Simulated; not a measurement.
The cost of calculations on Mg2CdTe3

The system is a crystal of composition Mg2CdTe3. A run at the r²SCAN level (12 atoms, 6×6×6 k mesh) finished in 7.3 min, on 1 thread of an Intel Xeon Platinum 8259CL (Cascade Lake).

Cell: 12 atoms, space group P6_3/mcm, edges of 7.415, 7.415 and 6.945 Å, angles of 90°, 90° and 120°, 27.56 Å³ per atom. Single points with forces, stress, bands on a path, DOS and populations, computed with an electronic-structure code. Settings: a 6×6×6 k mesh; no spin polarisation. Hardware for each run: 1 thread of an Intel Xeon Platinum 8259CL (Cascade Lake).

Method  Basis        Gap (eV)  Pressure (GPa)  Largest force (eV/Å)  Wall time  Notes
PBE     PAW, 420 eV  none      0.0             0.003                 4.8 min
r²SCAN  PAW, 500 eV  0.26      −0.8            0.042                 7.3 min    also fields on a grid

No cost ratio is given, since the runs differ in settings.

The r²SCAN run was launched with:
    dft run input.yaml --threads 1 --pin off --max-ram 2560MiB --backend cpu --events-out ev --progress --plain --runs-dir out

Times are wall-clock times, each measured once on a shared host, where other jobs can slow it. The times of the program are those of a development build of December 2026. Gaps are read on the k mesh, which can miss the band edges. The results hold for the settings shown, and need not be converged.
